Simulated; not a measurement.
# The cost of calculations on Hf2O4

Hf2O4 has 6 atoms, and is taken here with a charge of +1 and with spin multiplicity 2. A run at the PBE0-D4/def2-TZVP level (204 basis functions) took 22 s, on 4 threads of an Arm Neoverse V2. Every run below took under a minute.

Neighbour distances: Hf–Hf 2.98 Å, Hf–O 1.78 to 1.98 Å. Single points, run with an electronic-structure code. Settings: def2-TZVP (204 functions); unrestricted; no search from other starts; core potential. Each run used 4 threads of an Arm Neoverse V2.

| Method | Energy (hartree) | Wall time | Notes |
| --- | --- | --- | --- |
| PBE-D4 | −396.78036 | 9.0 s | started from an earlier run |
| r²SCAN-D4 | −396.93066 | 21 s | started from an earlier run |
| PBE0-D4 | −396.65565 | 22 s |  |

No ratio to PBE-D4 is drawn for r²SCAN-D4 or PBE0-D4, because of different settings or a start from an earlier run.

The PBE0-D4 run was launched with `dft run in.yaml --threads 4 --pin off --events-out ev --progress --plain --max-ram 4787MiB`.

Each time is the wall time of a single run on a shared host, where other jobs can slow it. The program was a development build of December 2026, and later builds may differ in speed. Results belong to these settings; their convergence is not shown here.
